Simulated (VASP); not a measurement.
# How long does r²SCAN take for NiTe2?

The system is a crystal of composition NiTe2. A run at the r²SCAN level (3 atoms, 6×6×4 k mesh) took 5.0 min in VASP, with 1 MPI rank on an AMD EPYC 9R45 (Zen 5). Every run below took under ten minutes.

Cell: 3 atoms, space group C2/m, edges of 3.914, 3.914 and 4.706 Å, angles of 90°, 90° and 63°, 21.41 Å³ per atom. Single points with forces, stress and populations, computed with VASP 6.6.1. Settings: plane waves to 520 eV with PAW (Ni, Te); a 6×6×4 k mesh; spin-polarised.

| Method | Gap (eV) | Pressure (GPa) | Largest force (eV/Å) | Net moment (μB) | Wall time | Hardware | Notes |
| --- | --- | --- | --- | --- | --- | --- | --- |
| PBE+U | none | 10.1 | 0.805 | 0.71 | 7.6 min | 1 MPI rank, AMD EPYC 7R43 (Zen 3) | U = 8 eV on Ni |
| r²SCAN | – | 5.1 | 1.672 | 1.00 | 5.0 min | 1 MPI rank, AMD EPYC 9R45 (Zen 5) | total moment held |

No cost ratio is given, since the runs differ in hardware and settings. The forces show that the atoms are well away from equilibrium.

The r²SCAN run was launched with `mpirun -np 1 vasp_std > vasp.out`.

Times are wall-clock times, each measured once on a host shared with other jobs, which makes it rough. Results belong to these settings; their convergence is not shown here.
